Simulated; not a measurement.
# Timings for C5H4ClN: PBE, PBE0 and more

C5H4ClN has 11 atoms, and is taken here with a charge of +1 and with spin multiplicity 2. A run at the PBE0-D4/def2-SVP level (122 basis functions) needed 3.1 s, on 4 threads of an Intel Xeon Platinum 8488C (Sapphire Rapids).

Neighbour distances: C–Cl 1.67 Å, C–N 1.29 to 1.30 Å, C–C 1.37 to 1.42 Å, C–H 1.08 to 1.09 Å. Single points, computed with an electronic-structure code. Settings: unrestricted. Each run used 4 threads of an Intel Xeon Platinum 8488C (Sapphire Rapids).

| Method | Basis | Energy (hartree) | Wall time | Notes |
| --- | --- | --- | --- | --- |
| LDA | def2-TZVPP | −703.96507 | 4.3 s |  |
| PBE-D4 | def2-TZVPP | −707.17551 | 6.5 s |  |
| r²SCAN-D4 | def2-TZVPP | −707.48743 | 12 s |  |
| B3LYP-D4 | def2-TZVPP | −707.68511 | 9.3 s |  |
| PBE0-D4 | def2-SVP (122 functions) | −706.78923 | 3.1 s |  |
| ωB97M-V | def2-TZVPP | −707.53273 | 39 s |  |
| B2PLYP | def2-TZVPP | −707.30762 | 30 s | 11 frozen orbitals |

No ratio to PBE-D4/def2-TZVPP is drawn for the higher levels, because of different settings or searches for a lower state.

The PBE0-D4/def2-SVP run was launched with `dft run input.yaml --threads 4 --pin off --max-ram 10240MiB --backend cpu --events-out ev --progress --plain --runs-dir out`.

Each time is the wall time of a single run on a shared host, where other jobs can slow it. The times of the program are those of a development build of December 2026. Unless noted, its times include a search for a lower state from other starts. The results hold for the settings shown, and need not be converged.
